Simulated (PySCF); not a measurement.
# C5H7ClFNO at 2 levels of theory: results, times and hardware

C5H7ClFNO (SMILES CC(C#N)OC(F)CCl) has 16 atoms, and is taken here as neutral and with spin multiplicity 1. An NMR calculation at the PBE0/pcSseg-1 level (195 basis functions) needed 30 s in PySCF, on 1 thread of an Arm Neoverse V2. Every run below took under a minute.

Neighbour distances include: C–Cl 1.77 Å, C–F 1.39 Å, C–O 1.36 to 1.43 Å, C–N 1.14 Å. NMR calculations with field gradients, run with PySCF 2.14.0 (with in-house routines). Settings: pcSseg-1 (195 functions); density fitting. Each run used 1 thread of an Arm Neoverse V2.

| Method | Mean C shielding (ppm) | Mean H shielding (ppm) | HOMO–LUMO gap (eV) | Wall time |
| --- | --- | --- | --- | --- |
| BHandHLYP | 110.7 | 28.76 | 11.51 | 30 s |
| PBE0 | 110.4 | 28.56 | 9.09 | 30 s |

No cost ratio is given, since the runs differ in settings.

Each time is the wall time of a single run on a shared host, where other jobs can slow it. Results belong to these settings; their convergence is not shown here.
